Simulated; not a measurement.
# Timings for CuBr: PBE, CCSD(T) and more

CuBr has 2 atoms, and is taken here with a charge of +1 and with spin multiplicity 2. A run at the CCSD(T)/def2-QZVPP level (189 basis functions) took 14 s, on one NVIDIA H100 GPU and 2 threads of an AMD EPYC 7R13 (Zen 3). Every run below took under a minute.

Neighbour distances: Cu–Br 2.21 Å. Single points, computed with an electronic-structure code. Settings: unrestricted.

| Method | Basis | Energy (hartree) | Correlation energy (hartree) | Wall time | Hardware | Notes |
| --- | --- | --- | --- | --- | --- | --- |
| PBE-D4 | def2-TZVPP (112 functions) | −4213.74254 | – | 11 s | 2 threads, AMD EPYC 7R13 (Zen 3) |  |
| r²SCAN-D4 | def2-TZVPP (112 functions) | −4214.33949 | – | 22 s | 2 threads, AMD EPYC 7R13 (Zen 3) |  |
| B3LYP-D4 | def2-TZVPP (112 functions) | −4214.44599 | – | 4.6 s | 2 threads, AMD EPYC 7R13 (Zen 3) |  |
| PBE0-D4 | def2-TZVPP (112 functions) | −4213.82728 | – | 6.0 s | 2 threads, AMD EPYC 7R13 (Zen 3) |  |
| ωB97M-V | def2-TZVPP (112 functions) | −4214.13627 | – | 15 s | 2 threads, AMD EPYC 7R13 (Zen 3) |  |
| B2PLYP | def2-TZVPP (112 functions) | −4213.70620 | – | 4.6 s | 2 threads, AMD EPYC 7R13 (Zen 3) | 18 frozen orbitals |
| CCSD(T) | def2-TZVPP (112 functions) | −4211.79258 | −0.69670 | 7.0 s | 1 × NVIDIA H100 + 2 threads, AMD EPYC 7R13 (Zen 3) | 18 frozen orbitals |
| CCSD(T) | def2-QZVPP (189 functions) | −4212.17867 | −0.99073 | 14 s | 1 × NVIDIA H100 + 2 threads, AMD EPYC 7R13 (Zen 3) | 18 frozen orbitals |

No ratio to PBE-D4/def2-TZVPP is drawn for the higher levels, because of different hardware or settings or searches for a lower state. The T1 diagnostic reaches 0.076, so coupled cluster is less dependable here than usual.

The CCSD(T)/def2-QZVPP run was launched with `dft run in.yaml --threads 2 --pin off --events-out ev --progress --plain --max-ram 20480MiB --backend cuda --devices 0, --max-vram 18GiB`.

Each time is the wall time of a single run on a host shared with other jobs, which makes it rough. Other jobs may have used the GPU too. The times of the program are those of a development build of December 2026. Unless noted, its times include a search for a lower state from other starts. Results belong to these settings; their convergence is not shown here.
